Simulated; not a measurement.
# The cost of calculations on C2H7AlOSi

C2H7AlOSi (SMILES OC([SiH3])=[CH][AlH2]) has 12 atoms, and is taken here as neutral and with spin multiplicity 1. A run at the CCSD(T)/def2-TZVPP level (275 basis functions) finished in 3.5 min, on 4 threads of an Arm Neoverse V1. Every run below took under five minutes.

Neighbour distances include: Si–C 1.89 Å, Al–C 1.92 Å, C–O 1.35 Å, C–C 1.35 Å. Single points, run with an electronic-structure code. Each run used 4 threads of an Arm Neoverse V1.

| Method | Basis | Energy (hartree) | Correlation energy (hartree) | HOMO–LUMO gap (eV) | Dipole (D) | Wall time | Notes |
| --- | --- | --- | --- | --- | --- | --- | --- |
| LDA | def2-TZVPP (275 functions) | −684.09188 | – | 3.36 | – | 1.7 s |  |
| BLYP-D4 | def2-TZVPP (275 functions) | −687.57476 | – | 3.38 | – | 3.0 s |  |
| B97M-V | def2-TZVPP (275 functions) | −687.45956 | – | 3.77 | – | 11 s |  |
| r²SCAN-D4 | def2-TZVPP (275 functions) | −687.46728 | – | 3.85 | 0.49 | 7.0 s | also forces |
| HSE06-D4 | def2-TZVPP (275 functions) | −687.17346 | – | 4.52 | – | 4.7 s |  |
| PBE0-D4 | def2-TZVPP (275 functions) | −687.19500 | – | 5.29 | – | 4.2 s |  |
| r²SCANh-D4 | def2-TZVPP (275 functions) | −687.45511 | – | 4.55 | – | 7.5 s |  |
| B2PLYP | def2-TZVPP (275 functions) | −687.24465 | – | – | – | 8.0 s | 13 frozen orbitals |
| MP2 | def2-QZVPP (521 functions) | −686.41236 | −0.82180 | – | – | 32 s | 13 frozen orbitals |
| RPA@PBE | def2-TZVPP (275 functions) | −686.81866 | −1.31916 | – | – | 7.5 s | 13 frozen orbitals |
| CCSD(T) | def2-TZVPP (275 functions) | −686.41720 | −0.84978 | – | – | 3.5 min | 13 frozen orbitals |

At the same numerical settings on the same kind of machine, B2PLYP/def2-TZVPP took about 4.7 times as long as LDA/def2-TZVPP, RPA@PBE/def2-TZVPP about 4.4 times and CCSD(T)/def2-TZVPP about 120 times. No ratio to LDA/def2-TZVPP is drawn for r²SCAN-D4/def2-TZVPP or MP2/def2-QZVPP, since the runs differ in settings.

The CCSD(T)/def2-TZVPP run was launched with `dft run in.yaml --threads 4 --pin off --events-out ev --progress --plain --max-ram 10444MiB`.

Each time is the wall time of a single run on a shared host, where other jobs can slow it. The program was a development build of December 2026, and later builds may differ in speed. Unless noted, its times include a search for a lower state from other starts. Results belong to these settings; their convergence is not shown here.
